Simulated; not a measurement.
# C2H6BeO2 at 3 levels of theory: results, times and hardware

C2H6BeO2 has 11 atoms, and is taken here with a charge of +1 and with spin multiplicity 2. A run at the PBE0-D4/def2-TZVP level (179 basis functions) took 9.0 s, on 4 threads of an Arm Neoverse V1, building on an earlier run. Every run below took under a minute.

Neighbour distances: C–O 1.37 Å, Be–O 1.40 Å, C–H 1.11 Å. Single points, run with an electronic-structure code. Settings: def2-TZVP (179 functions); unrestricted; no search from other starts; started from an earlier run. Each run used 4 threads of an Arm Neoverse V1.

| Method | Energy (hartree) | Wall time |
| --- | --- | --- |
| PBE-D4 | −244.56291 | 6.5 s |
| r²SCAN-D4 | −244.72323 | 19 s |
| PBE0-D4 | −244.56168 | 9.0 s |

No ratio to PBE-D4 is drawn for r²SCAN-D4 or PBE0-D4, because of a start from an earlier run.

The PBE0-D4 run was launched with `dft run in.yaml --threads 4 --pin off --events-out ev --progress --plain --max-ram 3916MiB`.

Times are wall-clock times, each measured once on a shared host, where other jobs can slow it. The times of the program are those of a development build of December 2026. The results hold for the settings shown, and need not be converged.
